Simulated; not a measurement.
# How long does CCSD(T) take for CH3MgS?

CH3MgS has 6 atoms, and is taken here with a charge of −1 and with spin multiplicity 1. A run at the CCSD(T)/def2-TZVPPD level (174 basis functions) finished in 46 s, on 2 threads of an Arm Neoverse V2. Every run below took under a minute.

Neighbour distances: C–S 1.64 Å, Mg–C 2.17 Å, S–H 1.41 Å, C–H 1.10 Å. Single points, run with an electronic-structure code. Settings: def2-TZVPPD (174 functions). Each one ran with 2 threads of an Arm Neoverse V2.
- PBE-D4: 2.1 s; energy −637.77441 hartree
- r²SCAN-D4: 4.4 s; energy −638.03302 hartree
- B3LYP-D4: 2.8 s; energy −638.16506 hartree
- PBE0-D4: 2.6 s; energy −637.82153 hartree, HOMO–LUMO gap 1.97 eV
- ωB97M-V: 9.5 s; energy −638.04332 hartree
- CCSD(T) (7 frozen orbitals): 46 s; energy −637.28834 hartree, correlation energy −0.64537 hartree

At the same numerical settings on the same kind of machine, r²SCAN-D4 took about 2.1 times as long as PBE-D4, ωB97M-V about 4.5 times and CCSD(T) about 22 times. The highest filled level lies above zero in at least one run, where the extra charge is then held only by the finite basis.

The CCSD(T) run was launched with `dft run in.yaml --threads 2 --pin off --events-out ev --progress --plain --max-ram 4352MiB`.

Each time is the wall time of a single run on a shared host, where other jobs can slow it. The program was a development build of December 2026, and later builds may differ in speed. Unless noted, its times include a search for a lower state from other starts. Results belong to these settings; their convergence is not shown here.
